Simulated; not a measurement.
# C3H9Y at 3 levels of theory: results, times and hardware

C3H9Y has 13 atoms, and is taken here with a charge of +1 and with spin multiplicity 2. A run at the PBE0-D4/def2-TZVP level (187 basis functions) took 8.6 s, on 4 threads of an Arm Neoverse V1, building on an earlier run. Every run below took under ten seconds.

Neighbour distances: Y–C 2.33 Å, C–H 1.11 to 1.12 Å. Single points, run with an electronic-structure code. Settings: def2-TZVP (187 functions); unrestricted; no search from other starts; core potential; started from an earlier run. Hardware for each run: 4 threads of an Arm Neoverse V1.
- PBE-D4: 4.1 s; energy −157.60906 hartree
- r²SCAN-D4: 9.5 s; energy −157.71251 hartree
- PBE0-D4: 8.6 s; energy −157.60449 hartree

No ratio to PBE-D4 is drawn for r²SCAN-D4 or PBE0-D4, because of a start from an earlier run.

The PBE0-D4 run was launched with `dft run in.yaml --threads 4 --pin off --events-out ev --progress --plain --max-ram 3916MiB`.

Each time is the wall time of a single run on a host shared with other jobs, which makes it rough. The program was a development build of December 2026, and later builds may differ in speed. The results hold for the settings shown, and need not be converged.
